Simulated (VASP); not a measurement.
# What PBE and r²SCAN cost for Sr2Ni2O4

The system is a slab of composition Sr2Ni2O4. A run at the r²SCAN level (8 atoms, 5×5×1 k mesh) finished in 91 min in VASP, with 1 MPI rank on an AMD EPYC (Zen 5).

Cell: 8 atoms, edges of 3.963, 3.540 and 23.029 Å, angles of 90°, 90° and 88.6°. Single points with forces, stress and populations, run with VASP 6.6.1. Settings: spin-polarised.

| Method | Basis | k mesh | Gap (eV) | Largest force (eV/Å) | Net moment (μB) | Wall time | Hardware |
| --- | --- | --- | --- | --- | --- | --- | --- |
| PBE | PAW (Ni, O, Sr_sv), 520 eV | 5×5×1 shifted | none | 0.962 | 0.03 | 17 min | 1 MPI rank, Intel Xeon |
| r²SCAN | PAW (Ni, O, Sr_sv), 580 eV | 5×5×1 | none | 1.267 | 0.97 | 91 min | 1 MPI rank, AMD EPYC (Zen 5) |

No cost ratio is given, since the runs differ in hardware and settings. The forces show that the atoms are well away from equilibrium. The time of r²SCAN includes a first step with PBE, which took 13 min.

Each step of the r²SCAN run was launched with `mpirun -np 1 vasp_std > vasp.out`.

Times are wall-clock times, each measured once on a shared host, where other jobs can slow it. Results belong to these settings; their convergence is not shown here.
